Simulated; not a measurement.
# Timings for BH3SO: PBE, CCSD(T) and more

BH3SO has 6 atoms, and is taken here as neutral and with spin multiplicity 1. A run at the CCSD(T)/def2-TZVPP level (146 basis functions) needed 13 s, on 2 threads of an Arm Neoverse V2. Every run below took under a minute.

Neighbour distances: S–O 1.46 Å, B–S 1.79 Å, S–H 1.57 Å, B–H 1.19 to 1.44 Å. Single points, computed with an electronic-structure code. Settings: def2-TZVPP (146 functions). Each one ran with 2 threads of an Arm Neoverse V2.

| Method | Energy (hartree) | Correlation energy (hartree) | HOMO–LUMO gap (eV) | Wall time | Notes |
| --- | --- | --- | --- | --- | --- |
| PBE-D4 | −499.77362 | – | – | 1.1 s |  |
| r²SCAN-D4 | −499.97762 | – | – | 2.5 s |  |
| B3LYP-D4 | −500.08523 | – | – | 1.4 s |  |
| PBE0-D4 | −499.80165 | – | 5.30 | 1.3 s |  |
| ωB97M-V | −499.98973 | – | – | 4.7 s |  |
| CCSD(T) | −499.37817 | −0.59303 | – | 13 s | 7 frozen orbitals |

On like hardware and at like settings, r²SCAN-D4 took about 2.4 times as long as PBE-D4, ωB97M-V about 4.5 times and CCSD(T) about 12 times.

The CCSD(T) run was launched with `dft run in.yaml --threads 2 --pin off --events-out ev --progress --plain --max-ram 4352MiB`.

Times are wall-clock times, each measured once on a host shared with other jobs, which makes it rough. The times of the program are those of a development build of December 2026. Unless noted, its times include a search for a lower state from other starts. Results belong to these settings; their convergence is not shown here.
